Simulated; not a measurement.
# What r²SCAN and CCSD(T) cost for C3H11NSSi2

C3H11NSSi2 (SMILES C=C(C)[SiH2]S[SiH2]N) has 18 atoms, and is taken here as neutral and with spin multiplicity 1. A run at the CCSD(T)/def2-SVP level (165 basis functions) took 53 s, on 4 threads of an Arm Neoverse V1. Every run below took under a minute.

Neighbour distances include: Si–S 2.16 to 2.19 Å, Si–N 1.73 Å, Si–C 1.89 Å, C–C 1.34 to 1.51 Å. Single points, run with an electronic-structure code. Hardware for each run: 4 threads of an Arm Neoverse V1.

| Method | Basis | Energy (hartree) | Correlation energy (hartree) | Wall time | Notes |
| --- | --- | --- | --- | --- | --- |
| MP2 | def2-TZVPP (404 functions) | −1151.17051 | −1.13883 | 16 s | 19 frozen orbitals |
| CCSD(T) | def2-SVP (165 functions) | −1150.51642 | −1.02902 | 53 s | 19 frozen orbitals |

No cost ratio is given, since the runs differ in settings.

Another geometry was used too. Neighbour distances include: Si–S 2.14 to 2.15 Å, Si–N 1.71 Å, Si–C 1.88 Å, C–C 1.33 to 1.50 Å. Single point, computed with an electronic-structure code. Settings: def2-SVP (165 functions); no search from other starts. r²SCAN-D4 took 3.3 s on 4 threads of an Arm Neoverse V1. Result: energy −1152.30243 hartree.

The CCSD(T)/def2-SVP run was launched with `dft run input.yaml --threads 4 --pin off --max-ram 7830MiB --events-out events.jsonl --progress --plain --runs-dir runs`.

Each time is the wall time of a single run on a shared host, where other jobs can slow it. The times of the program are those of a development build of December 2026. Unless noted, its times include a search for a lower state from other starts. Results belong to these settings; their convergence is not shown here.
